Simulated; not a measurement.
# The cost of calculations on CH7BGeSe

CH7BGeSe has 11 atoms, and is taken here with a charge of +1 and with spin multiplicity 2. A run at the B2PLYP/def2-SVPD level (175 basis functions) finished in 15 s, on 4 threads of an Arm Neoverse V1.

Neighbour distances include: C–Se 1.95 Å, B–Se 1.88 Å, B–Ge 2.06 Å, Ge–H 1.54 Å. Single points, run with an electronic-structure code. Each run used 4 threads of an Arm Neoverse V1.

| Method | Basis | Energy (hartree) | Wall time | Notes |
| --- | --- | --- | --- | --- |
| BLYP-D4 | def2-TZVPP (256 functions) | −4545.46745 | 30 s | restricted open-shell |
| B2PLYP | def2-SVPD (175 functions) | −4543.92232 | 15 s | 20 frozen orbitals; unrestricted |

No cost ratio is given, since the runs differ in settings.

The B2PLYP/def2-SVPD run was launched with `dft run in.yaml --threads 4 --pin off --events-out ev --progress --plain --max-ram 10444MiB`.

Times are wall-clock times, each measured once on a shared host, where other jobs can slow it. The program was a development build of December 2026, and later builds may differ in speed. Unless noted, its times include a search for a lower state from other starts. The results hold for the settings shown, and need not be converged.
